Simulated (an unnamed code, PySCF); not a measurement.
C4H3F3O at 4 levels of theory: results, times and hardware

C4H3F3O (SMILES O=CC=CC(F)(F)F) has 11 atoms, and is taken here as neutral and with spin multiplicity 1. A run at the CCSD(T)/def2-SVP level (127 basis functions) took 2.0 min in the unnamed code, on 2 threads of an AMD EPYC (Zen 3).

Neighbour distances: C–F 1.35 Å, C–O 1.22 Å, C–C 1.35 to 1.50 Å, C–H 1.10 to 1.13 Å. Single points, computed with the unnamed code. Hardware for each run: 2 threads of an AMD EPYC (Zen 3).

Method   Basis                       Energy (hartree)  Correlation energy (hartree)  Wall time  Notes
MP2      def2-TZVPP (290 functions)  −528.19399        −1.59535                      42 s       8 frozen orbitals
CCSD(T)  def2-SVP (127 functions)    −527.27818        −1.31813                      2.0 min    8 frozen orbitals

No ratio is drawn from the two times, since the runs differ in settings.

Another geometry was used too. Neighbour distances: C–F 1.33 to 1.34 Å, C–O 1.20 Å, C–C 1.33 to 1.51 Å, C–H 1.09 to 1.11 Å. NMR calculation, run with PySCF 2.14.0 (with in-house routines). Settings: pcSseg-1 (151 functions); density fitting; continuum solvent, dichloromethane; LC-ωPBE on 1 thread of an Arm Neoverse V2. Result: mean C shielding 32.8 ppm, mean H shielding 23.74 ppm, HOMO–LUMO gap 10.75 eV.

Another geometry was used too. Neighbour distances: C–F 1.34 to 1.35 Å, C–O 1.20 Å, C–C 1.33 to 1.51 Å, C–H 1.08 to 1.11 Å. Single point, computed with the unnamed code. Settings: def2-SVP (127 functions); no search from other starts. r²SCAN-D4 took 8.1 s on 2 threads of an AMD EPYC (Zen 3). Result: energy −528.29766 hartree, HOMO–LUMO gap 3.01 eV.

The CCSD(T)/def2-SVP run was launched with:
    dft run input.yaml --threads 2 --pin off --max-ram 5220MiB --events-out events.jsonl --progress --plain --runs-dir runs

Each time is the wall time of a single run on a shared host, where other jobs can slow it. The times of the unnamed code are those of a development build of December 2026. Unless noted, its times include a search for a lower state from other starts. Results belong to these settings; their convergence is not shown here.
